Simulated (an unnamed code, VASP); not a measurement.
# What HSE06 cost for Cu12Br10Cl2

The system is an interface cell of composition Cu12Br10Cl2. A run at the HSE06 level (24 atoms, 4×4×1 k mesh) finished in 14 s in the unnamed code, on one NVIDIA GB200 GPU and 8 threads of an Arm Neoverse V2.

Cell: 24 atoms, edges of 3.740, 3.740 and 40.314 Å, angles of 90°, 90° and 120°. Single point with forces, populations and analysis of states, run with the unnamed code. Settings: plane waves to 420 eV with PAW; a 4×4×1 k mesh; no spin polarisation. HSE06 took 14 s on one NVIDIA GB200 GPU and 8 threads of an Arm Neoverse V2. Result: gap 2.11 eV, largest force 0.080 eV/Å.

The cell is the same as above. Single point with forces, stress and fields on a grid, computed with VASP 6.6.1. Settings: plane waves to 520 eV with PAW (Br, Cl, Cu); a 6×6×1 k mesh; no spin polarisation. PBEsol result: gap 0.42 eV, largest force 0.029 eV/Å.

The HSE06 run was launched with `dft run in.yaml --threads 8 --pin off --max-ram 118750MiB --runs-dir r --events-out ev --progress --plain --backend cuda --devices 0, --max-vram 170GiB`.

Times are wall-clock times, each measured once on a host shared with other jobs, which makes it rough. Other jobs may have used the GPU too. The unnamed code was a development build of December 2026, and later builds may differ in speed. Gaps lie between the cell's highest filled and lowest empty level on the k mesh. Results belong to these settings; their convergence is not shown here.
